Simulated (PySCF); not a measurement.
# The cost of calculations on C4H4BF3O3

C4H4BF3O3 (SMILES FC(F)(F)OC1=[O+][BH2-]OC=C1) has 15 atoms, and is taken here as neutral and with spin multiplicity 1. An NMR calculation at the PBE0/pcSseg-1 level (207 basis functions) took 35 s in PySCF, on 1 thread of an Arm Neoverse V1. Every run below took under five minutes.

Neighbour distances include: C–F 1.31 to 1.32 Å, C–O 1.25 to 1.38 Å, B–O 1.52 to 1.57 Å, C–C 1.39 to 1.40 Å. NMR calculations, run with PySCF 2.14.0 (with in-house routines). Settings: density fitting. Each run used 1 thread of an Arm Neoverse V1.

| Method | Basis | Mean C shielding (ppm) | Mean H shielding (ppm) | HOMO–LUMO gap (eV) | Wall time | Notes |
| --- | --- | --- | --- | --- | --- | --- |
| PBE0 | pcSseg-1 (207 functions) | 40.7 | 25.95 | 5.07 | 35 s | continuum solvent, chloroform |
| mPW1PW91 | pcSseg-2 (452 functions) | 36.8 | 26.02 | 4.91 | 2.5 min |  |

No ratio is drawn from the two times, since the runs differ in settings.

Times are wall-clock times, each measured once on a shared host, where other jobs can slow it. Results belong to these settings; their convergence is not shown here.
